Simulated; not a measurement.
# Timings for Sn3S2: PBE, CCSD(T) and more

Sn3S2 has 5 atoms, and is taken here as neutral and with spin multiplicity 1. A run at the CCSD(T)/def2-SVP level (114 basis functions) took 16 s, on 4 threads of an Arm Neoverse V1, building on an earlier run. Every run below took under a minute.

Neighbour distances: Sn–Sn 2.97 Å, Sn–S 2.57 to 2.74 Å. Single points, computed with an electronic-structure code. Settings: no search from other starts; core potential; started from an earlier run. Each run used 4 threads of an Arm Neoverse V1.

| Method | Basis | Energy (hartree) | Correlation energy (hartree) | HOMO–LUMO gap (eV) | Dipole (D) | Wall time | Notes |
| --- | --- | --- | --- | --- | --- | --- | --- |
| PBE-D4 | def2-TZVP (224 functions) | −1439.21251 | – | 1.98 | 0.55 | 4.2 s | also forces |
| revPBE-D4 | def2-TZVP (224 functions) | −1439.55555 | – | 1.98 | – | 3.5 s |  |
| B97M-V | def2-TZVP (224 functions) | −1439.31235 | – | 2.09 | – | 16 s |  |
| r²SCAN-D4 | def2-TZVP (224 functions) | −1439.72175 | – | 2.16 | – | 10 s |  |
| PBE0-D4 | def2-TZVP (224 functions) | −1439.28147 | – | 3.23 | – | 8.5 s |  |
| ωB97X-V | def2-TZVP (224 functions) | −1439.31743 | – | 6.54 | – | 15 s |  |
| MP2 | def2-TZVP (224 functions) | −1436.60767 | −1.29499 | – | – | 9.0 s | 22 frozen orbitals |
| CCSD(T) | def2-SVP (114 functions) | −1435.62825 | −0.60828 | – | – | 16 s | 22 frozen orbitals |

No ratio to PBE-D4/def2-TZVP is drawn for the higher levels, since the runs differ in settings.

The CCSD(T)/def2-SVP run was launched with `dft run in.yaml --threads 4 --pin off --events-out ev --progress --plain --max-ram 4787MiB`.

Times are wall-clock times, each measured once on a shared host, where other jobs can slow it. The times of the program are those of a development build of December 2026. Results belong to these settings; their convergence is not shown here.
